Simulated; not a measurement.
# What PBE and CCSD(T) cost for CHBSe

CHBSe has 4 atoms, and is taken here as neutral and with spin multiplicity 1. A run at the CCSD(T)/def2-TZVPP level (124 basis functions) needed 15 s, on 2 threads of an Arm Neoverse V1. Every run below took under a minute.

Neighbour distances: C–Se 1.76 Å, B–Se 2.24 Å, B–C 1.55 Å, C–H 1.09 Å. Single points, computed with an electronic-structure code. Settings: def2-TZVPP (124 functions). Hardware for each run: 2 threads of an Arm Neoverse V1.
- PBE-D4: 3.8 s; energy −2464.52924 hartree
- r²SCAN-D4: 9.0 s; energy −2464.92029 hartree
- B3LYP-D4: 2.5 s; energy −2465.01906 hartree
- PBE0-D4: 2.0 s; energy −2464.60679 hartree, HOMO–LUMO gap 1.69 eV
- ωB97M-V: 6.5 s; energy −2464.81709 hartree
- CCSD(T) (11 frozen orbitals): 15 s; energy −2463.39265 hartree, correlation energy −0.54910 hartree

On like hardware and at like settings, r²SCAN-D4 took about 2.4 times as long as PBE-D4, ωB97M-V about 1.7 times and CCSD(T) about 3.9 times.

The CCSD(T) run was launched with `dft run in.yaml --threads 2 --pin off --events-out ev --progress --plain --max-ram 4352MiB`.

Each time is the wall time of a single run on a host shared with other jobs, which makes it rough. The program was a development build of December 2026, and later builds may differ in speed. Unless noted, its times include a search for a lower state from other starts. Results belong to these settings; their convergence is not shown here.
